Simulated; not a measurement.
# Al2Te4 at 7 levels of theory: results, times and hardware

Al2Te4 has 6 atoms, and is taken here with a charge of −1 and with spin multiplicity 2. A run at the RPA@PBE/def2-SVPD level (188 basis functions) took 40 s, on 4 threads of an Intel Xeon at 2.5 GHz, building on an earlier run. Every run below took under a minute.

Neighbour distances: Te–Te 2.90 Å, Al–Te 2.44 to 2.83 Å. Single points, computed with an electronic-structure code. Settings: unrestricted; no search from other starts. Hardware for each run: 4 threads of an Intel Xeon at 2.5 GHz.

| Method | Basis | Energy (hartree) | Correlation energy (hartree) | Wall time | Notes |
| --- | --- | --- | --- | --- | --- |
| PBE-D4 | def2-SVP (140 functions) | −1556.81171 | – | 13 s | core potential; started from an earlier run; also forces |
| r²SCAN-D4 | def2-SVP (140 functions) | −1557.46930 | – | 24 s | core potential; started from an earlier run |
| HF | STO-3G (126 functions) | −26666.77577 | – | 16 s |  |
| HSE06-D4 | def2-SVP (140 functions) | −1556.91001 | – | 18 s | core potential; started from an earlier run |
| PBE0-D4 | def2-SVP (140 functions) | −1556.92654 | – | 20 s | core potential; started from an earlier run |
| MP2 | def2-SVPD (188 functions) | −1552.56293 | −0.60508 | 40 s | 26 frozen orbitals; core potential; started from an earlier run |
| RPA@PBE | def2-SVPD (188 functions) | −1552.85491 | −0.97050 | 40 s | 26 frozen orbitals; core potential; started from an earlier run |

No ratio to PBE-D4/def2-SVP is drawn for the higher levels, since the runs differ in settings. The highest filled level lies above zero in at least one run, where the extra charge is then held only by the finite basis.

The RPA@PBE/def2-SVPD run was launched with `dft run in.yaml --threads 4 --pin off --events-out ev --progress --plain --max-ram 4787MiB`.

Each time is the wall time of a single run on a shared host, where other jobs can slow it. The program was a development build of December 2026, and later builds may differ in speed. Results belong to these settings; their convergence is not shown here.
